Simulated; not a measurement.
# Timings for Ge2NH: PBE, CCSDT(Q) and more

Ge2NH has 4 atoms, and is taken here as neutral and with spin multiplicity 1. A run at the CCSDT(Q)/cc-pVDZ level (73 basis functions) finished in 9.5 min, on 1 thread of an Arm Neoverse V1. Every run below took under ten minutes.

Neighbour distances: Ge–N 1.84 to 1.87 Å, N–H 1.05 Å. The geometry need not be a minimum. Single points, run with an electronic-structure code. Settings: cc-pVDZ (73 functions). Each run used 1 thread of an Arm Neoverse V1.

| Method | Energy (hartree) | Correlation energy (hartree) | Dipole (D) | Wall time | Notes |
| --- | --- | --- | --- | --- | --- |
| BLYP | −4209.35722 | – | – | 30 s | unrestricted |
| PBE | −4208.55217 | – | – | 28 s | unrestricted |
| r²SCAN | −4209.18205 | – | 0.61 | 85 s | unrestricted; also forces |
| HF | −4205.65786 | – | – | 20 s | unrestricted |
| B3LYP | −4209.32783 | – | – | 50 s | unrestricted |
| HSE06 | −4208.64474 | – | – | 52 s | unrestricted |
| PBE0 | −4208.64556 | – | 0.81 | 38 s | unrestricted; also forces |
| B2PLYP | −4208.35019 | – | – | 27 s | 29 frozen orbitals; unrestricted |
| MP2 | −4205.92132 | −0.33949 | – | 14 s | 29 frozen orbitals |
| RPA@PBE | −4206.10785 | −0.54363 | – | 36 s | 29 frozen orbitals; unrestricted |
| MRCISD+Q(8,8) | −4205.98836 | – | – | 73 s | frozen core |
| CCSD(T) | −4205.98770 | −0.32984 | – | 1.8 min | 29 frozen orbitals; unrestricted |
| CCSDT(Q) | −4205.99127 | −0.33340 | – | 9.5 min | 29 frozen orbitals; unrestricted |

With matching settings and hardware, MRCISD+Q(8,8) took about 5.2 times as long as MP2. No ratio to MP2 is drawn for RPA@PBE, CCSD(T) or CCSDT(Q), since the runs differ in settings. ⟨S²⟩ of the unrestricted determinant reaches 1.01, against 0.00 for a pure spin state. CCSDT(Q) lies 3.57 millihartree below CCSD(T).

The CCSDT(Q) run was launched with `dft run in.yaml --threads 1 --pin off --events-out ev --progress --plain --max-ram 2393MiB`.

Each time is the wall time of a single run on a shared host, where other jobs can slow it. The program was a development build of December 2026, and later builds may differ in speed. Unless noted, its times include a search for a lower state from other starts. Results belong to these settings; their convergence is not shown here.
